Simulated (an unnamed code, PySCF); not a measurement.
# How long does CCSD(T) take for Ge2SiNH9?

Ge2SiNH9 (SMILES N[SiH2][GeH2][GeH3]) has 13 atoms, and is taken here as neutral and with spin multiplicity 1. A run at the CCSD(T)/def2-SVP level (141 basis functions) needed 47 s in the unnamed code, on 2 threads of an Arm Neoverse V2.

Neighbour distances include: Ge–Ge 2.42 Å, Ge–Si 2.38 Å, Si–N 1.74 Å, Ge–H 1.54 Å. Single points, run with the unnamed code. Each one ran with 2 threads of an Arm Neoverse V2.
- MP2 (def2-TZVPP, 295 functions; 24 frozen orbitals): 14 s; energy −4500.29500 hartree, correlation energy −0.87313 hartree
- CCSD(T) (def2-SVP, 141 functions; 24 frozen orbitals): 47 s; energy −4499.53421 hartree, correlation energy −0.81501 hartree

No cost ratio is given, since the runs differ in settings.

Another geometry was used too. Neighbour distances include: Ge–Ge 2.38 Å, Ge–Si 2.34 Å, Si–N 1.72 Å, Ge–H 1.50 to 1.52 Å. TDDFT calculation with polarisability, run with PySCF 2.14.0 (with in-house routines). Settings: def2-SVPD (192 functions); density fitting; PBE0 (6 singlets and 2 triplets). Result: lowest singlet excitation 5.65 eV, HOMO–LUMO gap 6.93 eV.

Another geometry was used too. Neighbour distances include: Ge–Ge 2.38 Å, Ge–Si 2.37 Å, Si–N 1.72 Å, Ge–H 1.50 to 1.52 Å. Single point, computed with the unnamed code. Settings: def2-SVP (141 functions); no search from other starts. r²SCAN-D4 took 1.1 s on 4 threads of an Intel Xeon Platinum 8375C (Ice Lake). Result: energy −4502.95565 hartree.

The CCSD(T)/def2-SVP run was launched with `dft run input.yaml --threads 2 --pin off --max-ram 5220MiB --events-out events.jsonl --progress --plain --runs-dir runs`.

Times are wall-clock times, each measured once on a host shared with other jobs, which makes it rough. The times of the unnamed code are those of a development build of December 2026. Unless noted, its times include a search for a lower state from other starts. The results hold for the settings shown, and need not be converged.
